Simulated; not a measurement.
The cost of calculations on In32P31Br

The system is a supercell of composition In32P31Br. A run at the HSE06 level (64 atoms, 1×1×1 shifted k mesh) needed 28 s, on one NVIDIA GB200 GPU and 8 threads of an Arm Neoverse V2. Every run below took under a minute.

Cell: 64 atoms, edges of 11.756 Å, angles of 90°, 25.39 Å³ per atom. Single point with forces, populations and analysis of states, run with an electronic-structure code. Settings: plane waves to 420 eV with PAW; a 1×1×1 shifted k mesh; no spin polarisation; symmetry off. HSE06 took 28 s on one NVIDIA GB200 GPU and 8 threads of an Arm Neoverse V2. Result: largest force 0.091 eV/Å.

At one k point in this cell, the results of HSE06 may be off.

Starting cell: 64 atoms, edges of 11.756 Å, angles of 90°, 25.39 Å³ per atom. Its atoms' positions may differ from those above. Relaxation of the atoms, run with an electronic-structure code. Further output: populations. Settings: plane waves to 420 eV with PAW; a 1×1×1 shifted k mesh; no spin polarisation; symmetry off. PBEsol took 4.7 s on one NVIDIA GB200 GPU and 8 threads of an Arm Neoverse V2. Result: gap 0.16 eV.

The HSE06 run was launched with:
    dft run in.yaml --threads 8 --pin off --max-ram 118750MiB --runs-dir r --events-out ev --progress --plain --backend cuda --devices 0, --max-vram 170GiB

Each time is the wall time of a single run on a host shared with other jobs, which makes it rough. Other jobs may have used the GPU too. The program was a development build of December 2026, and later builds may differ in speed. Gaps lie between the cell's highest filled and lowest empty level on the k mesh. The results hold for the settings shown, and need not be converged.
